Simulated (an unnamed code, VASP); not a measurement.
# TlAl2As3: results and run times by method

The system is a crystal of composition TlAl2As3. A relaxation of cell and atoms at the r²SCAN+rVV10 level (6 atoms, 4×8×4 k mesh) finished in 12 min in the unnamed code, on 2 threads of an AMD EPYC 7R13 (Zen 3).

Starting cell: 6 atoms, space group Pm, edges of 5.329, 2.880 and 8.241 Å, angles of 90°, 95.5° and 90°, 20.98 Å³ per atom. Relaxation of cell and atoms, run with the unnamed code. Settings: plane waves to 500 eV with PAW; a 4×8×4 k mesh; no spin polarisation. r²SCAN+rVV10 took 12 min on 2 threads of an AMD EPYC 7R13 (Zen 3). Result: relaxed volume 24.37 Å³/atom, no gap.

The cell is the same as at the start above. Single point with forces, stress and fields on a grid, run with VASP 6.6.1. Settings: plane waves to 500 eV with PAW (Al, As, Tl_d); a 6×6×4 k mesh; no spin polarisation; PBEsol. Result: no gap, pressure 0.2 GPa, largest force 0.039 eV/Å.

The r²SCAN+rVV10 run was launched with `dft run input.yaml --threads 2 --pin off --max-ram 20275MiB --backend cpu --events-out ev --progress --plain --runs-dir out`.

Each time is the wall time of a single run on a shared host, where other jobs can slow it. The unnamed code was a development build of December 2026, and later builds may differ in speed. The results hold for the settings shown, and need not be converged.
